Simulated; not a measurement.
# How long does r²SCAN take for AlBPO?

AlBPO (SMILES [O-][Al+][B-]#P) has 4 atoms, and is taken here with a charge of −1 and with spin multiplicity 1. A run at the r²SCAN-D4/def2-SVPD level (91 basis functions) finished in 5.1 s, on 1 thread of an AMD EPYC (Zen 3).

Neighbour distances: Al–O 1.58 Å, B–P 1.68 Å, Al–B 2.00 Å. Single points, computed with an electronic-structure code. Hardware for each run: 1 thread of an AMD EPYC (Zen 3).

| Method | Basis | Energy (hartree) | Wall time | Notes |
| --- | --- | --- | --- | --- |
| r²SCAN-D4 | def2-SVPD (91 functions) | −683.54325 | 5.1 s | no search from other starts |
| HF | STO-3G (28 functions) | −673.83506 | 0.43 s |  |

No cost ratio is given, since the runs differ in settings.

The r²SCAN-D4/def2-SVPD run was launched with `dft run input.yaml --threads 1 --pin off --max-ram 2610MiB --events-out events.jsonl --progress --plain --runs-dir runs`.

Times are wall-clock times, each measured once on a shared host, where other jobs can slow it. The times of the program are those of a development build of December 2026. Unless noted, its times include a search for a lower state from other starts. The results hold for the settings shown, and need not be converged.
